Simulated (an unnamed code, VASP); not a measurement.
# The cost of calculations on LaOs2Si2

The system is a periodic cell of composition LaOs2Si2. A run at the r²SCAN level (5 atoms, 5×5×4 shifted k mesh) finished in 40 s in the unnamed code, on 1 thread of an Intel Xeon 6975P-C (Granite Rapids).

Cell: 5 atoms, space group P1, edges of 4.220, 4.347 and 5.854 Å, angles of 68.2°, 69.3° and 88.9°, 18.49 Å³ per atom. Single point with forces and stress, run with the unnamed code. Settings: plane waves to 500 eV with PAW; a 5×5×4 shifted k mesh; spin-polarised. r²SCAN took 40 s on 1 thread of an Intel Xeon 6975P-C (Granite Rapids). Result: no gap, pressure −1.2 GPa, largest force 4.213 eV/Å.

The forces show that the atoms are well away from equilibrium.

The cell is the same as above. Single point with forces, stress and populations, computed with VASP 6.6.1. Settings: plane waves to 600 eV with PAW (La, Os, Si); a 5×5×4 shifted k mesh; spin-polarised; revPBE. Result: no gap, pressure 2.6 GPa, largest force 3.990 eV/Å.

The forces show that the atoms are well away from equilibrium.

The r²SCAN run was launched with `dft run input.yaml --threads 1 --pin off --max-ram 2560MiB --backend cpu --events-out ev --progress --plain --runs-dir out`.

Times are wall-clock times, each measured once on a host shared with other jobs, which makes it rough. The unnamed code was a development build of December 2026, and later builds may differ in speed. With spin, its times can include a search for a lower state. The results hold for the settings shown, and need not be converged.
